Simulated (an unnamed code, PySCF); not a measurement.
# Timings for C5H9N: r²SCAN, CCSD(T) and more

C5H9N (SMILES C=CC=C(C)N) has 15 atoms, and is taken here as neutral and with spin multiplicity 1. A run at the CCSD(T)/def2-SVP level (129 basis functions) finished in 11 s in the unnamed code, on 2 threads of an Intel Xeon 6975P-C (Granite Rapids).

Neighbour distances: C–N 1.39 Å, C–C 1.36 to 1.50 Å, N–H 1.02 Å, C–H 1.10 to 1.11 Å. Single points, computed with the unnamed code. Hardware for each run: 2 threads of an Intel Xeon 6975P-C (Granite Rapids).

| Method | Basis | Energy (hartree) | Correlation energy (hartree) | Wall time | Notes |
| --- | --- | --- | --- | --- | --- |
| MP2 | def2-TZVPP (312 functions) | −250.12433 | −1.03997 | 7.8 s | 6 frozen orbitals |
| CCSD(T) | def2-SVP (129 functions) | −249.75394 | −0.94597 | 11 s | 6 frozen orbitals |

No ratio is drawn from the two times, since the runs differ in settings.

Another geometry was used too. Neighbour distances: C–N 1.38 Å, C–C 1.34 to 1.50 Å, N–H 1.01 Å, C–H 1.09 to 1.10 Å. TDDFT calculation with polarisability, run with PySCF 2.14.0 (with in-house routines). Settings: def2-SVPD (192 functions); density fitting; CAM-B3LYP (6 singlets). Result: lowest singlet excitation 4.94 eV, HOMO–LUMO gap 7.42 eV.

Another geometry was used too. Neighbour distances: C–N 1.39 Å, C–C 1.33 to 1.50 Å, N–H 1.01 Å, C–H 1.08 to 1.09 Å. Single point, computed with the unnamed code. Settings: def2-SVP (129 functions); no search from other starts. r²SCAN-D4 took 1.2 s on 2 threads of an Intel Xeon 6975P-C (Granite Rapids). Result: energy −250.33124 hartree, HOMO–LUMO gap 3.84 eV.

The CCSD(T)/def2-SVP run was launched with `dft run input.yaml --threads 2 --pin off --max-ram 5220MiB --events-out events.jsonl --progress --plain --runs-dir runs`.

Each time is the wall time of a single run on a shared host, where other jobs can slow it. The times of the unnamed code are those of a development build of December 2026. Unless noted, its times include a search for a lower state from other starts. Results belong to these settings; their convergence is not shown here.
